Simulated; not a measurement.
# The cost of calculations on Si8SO15

The system is a supercell of composition Si8SO15 with a charge of +1 per cell. A run at the HSE06 level (24 atoms, 1×1×1 shifted k mesh) finished in 52 s, on one NVIDIA H100 GPU and 2 threads of an AMD EPYC 7R13 (Zen 3), building on an earlier run. Every run below took under a minute.

Cell: 24 atoms, edges of 8.726, 8.726 and 7.186 Å, angles of 65.7°, 65.7° and 48.6°, 15.27 Å³ per atom. Single points with forces, computed with an electronic-structure code. Settings: a 1×1×1 shifted k mesh; spin-polarised; total moment held. Each one ran with one NVIDIA H100 GPU and 2 threads of an AMD EPYC 7R13 (Zen 3).

| Method | Basis | Gap (eV) | Largest force (eV/Å) | Net moment (μB) | Wall time | Notes |
| --- | --- | --- | --- | --- | --- | --- |
| PBE | PAW (an earlier set), 550 eV | 0.80 | 0.020 | 1.00 | 18 s |  |
| r²SCAN | PAW (an earlier set), 500 eV | 1.28 | 0.536 | 1.00 | 22 s |  |
| HSE06 | PAW (an earlier set), 420 eV | 2.42 | 0.818 | 1.00 | 52 s | started from an earlier run; also populations, field gradients and analysis of states |

No ratio to PBE is drawn for r²SCAN or HSE06, since the runs differ in settings. A busy host probably lengthened the runs of PBE, r²SCAN and HSE06.

Each time is the wall time of a single run on a host shared with other jobs, which makes it rough. Other jobs may have used the GPU too. The times of the program are those of a development build of December 2026. With spin, its times can include a search for a lower state. Gaps lie between the cell's highest filled and lowest empty level on the k mesh. The 1×1×1 mesh is coarse, and a denser one would cost more. Results belong to these settings; their convergence is not shown here.
